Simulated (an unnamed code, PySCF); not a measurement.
# The cost of calculations on C5H6O2

C5H6O2 (SMILES OCc1ccco1) has 13 atoms, and is taken here as neutral and with spin multiplicity 1. A run at the RPA@PBE/def2-TZVP level (253 basis functions) took 20 s in the unnamed code, on 1 thread of an Arm Neoverse V2.

Neighbour distances: C–O 1.35 to 1.42 Å, C–C 1.35 to 1.48 Å, O–H 0.96 Å, C–H 1.08 to 1.10 Å. Single points, computed with the unnamed code.

| Method | Basis | Energy (hartree) | Correlation energy (hartree) | HOMO–LUMO gap (eV) | Wall time | Hardware | Notes |
| --- | --- | --- | --- | --- | --- | --- | --- |
| HF | 3-21G (75 functions) | −340.59921 | – | 13.15 | 1.7 s | 1 thread, Arm Neoverse V1 |  |
| B3LYP | 6-31G* (117 functions) | −344.54428 | – | 6.40 | 15 s | 1 thread, Arm Neoverse V1 |  |
| MP2 | 3-21G (75 functions) | −341.27145 | −0.67228 | – | 0.78 s | 1 thread, Arm Neoverse V2 | 7 frozen orbitals |
| RPA@PBE | def2-TZVP (253 functions) | −344.53256 | −1.94830 | – | 20 s | 1 thread, Arm Neoverse V2 | 7 frozen orbitals |

No ratio to HF/3-21G is drawn for B3LYP/6-31G*, MP2/3-21G or RPA@PBE/def2-TZVP, since the runs differ in hardware or settings.

Another geometry was used too. Neighbour distances: C–O 1.35 to 1.41 Å, C–C 1.35 to 1.48 Å, O–H 0.96 Å, C–H 1.08 to 1.10 Å. NMR calculations, run with PySCF 2.14.0 (with in-house routines). Settings: pcSseg-2 (336 functions); density fitting. Each one ran with 1 thread of an Arm Neoverse N1.

| Method | Mean C shielding (ppm) | Mean H shielding (ppm) | HOMO–LUMO gap (eV) |
| --- | --- | --- | --- |
| KT3 | 68.5 | 26.56 | 4.65 |
| B97-2 | 64.2 | 26.54 | 6.34 |

The RPA@PBE/def2-TZVP run was launched with `dft run job.yaml --threads 1 --pin off --max-ram 3480MiB --events-out events.jsonl --progress --plain --runs-dir runs`.

Times are wall-clock times, each measured once on a host shared with other jobs, which makes it rough. The unnamed code was a development build of December 2026, and later builds may differ in speed. Unless noted, its times include a search for a lower state from other starts. Results belong to these settings; their convergence is not shown here.
